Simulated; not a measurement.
Timings for C2H8O3SeZr: PBE, MP2 and more

C2H8O3SeZr has 15 atoms, and is taken here with a charge of +1 and with spin multiplicity 2. A run at the MP2/def2-QZVPP level (695 basis functions) took 12 s, on one NVIDIA H100 GPU and 2 threads of an AMD EPYC 7R13 (Zen 3). Every run below took under a minute.

Neighbour distances include: Zr–Se 2.63 Å, Zr–O 1.90 to 1.92 Å, C–O 1.39 Å, Se–H 1.47 Å. Single points, computed with an electronic-structure code. Settings: unrestricted; core potential. Hardware for each run: one NVIDIA H100 GPU and 2 threads of an AMD EPYC 7R13 (Zen 3).

Method     Basis                       Energy (hartree)  Correlation energy (hartree)  Wall time  Notes
PBE-D4     def2-TZVPP (371 functions)  −2754.69029       –                             26 s
r²SCAN-D4  def2-TZVPP (371 functions)  −2755.22896       –                             23 s
B3LYP-D4   def2-TZVPP (371 functions)  −2755.44718       –                             14 s
PBE0-D4    def2-TZVPP (371 functions)  −2754.73718       –                             9.5 s
ωB97M-V    def2-TZVPP (371 functions)  −2755.02836       –                             14 s
B2PLYP     def2-TZVPP (371 functions)  −2754.68776       –                             18 s       14 frozen orbitals
MP2        def2-TZVPP (371 functions)  −2753.11358       −1.66017                      6.5 s      14 frozen orbitals
MP2        def2-QZVPP (695 functions)  −2753.60969       −2.09002                      12 s       14 frozen orbitals

No ratio to PBE-D4/def2-TZVPP is drawn for the higher levels, because of different settings or searches for a lower state.

The MP2/def2-QZVPP run was launched with:
    dft run in.yaml --threads 2 --pin off --events-out ev --progress --plain --max-ram 22528MiB --backend cuda --devices 0, --max-vram 18GiB

Each time is the wall time of a single run on a shared host, where other jobs can slow it. Other jobs may have used the GPU too. The times of the program are those of a development build of December 2026. Unless noted, its times include a search for a lower state from other starts. Results belong to these settings; their convergence is not shown here.
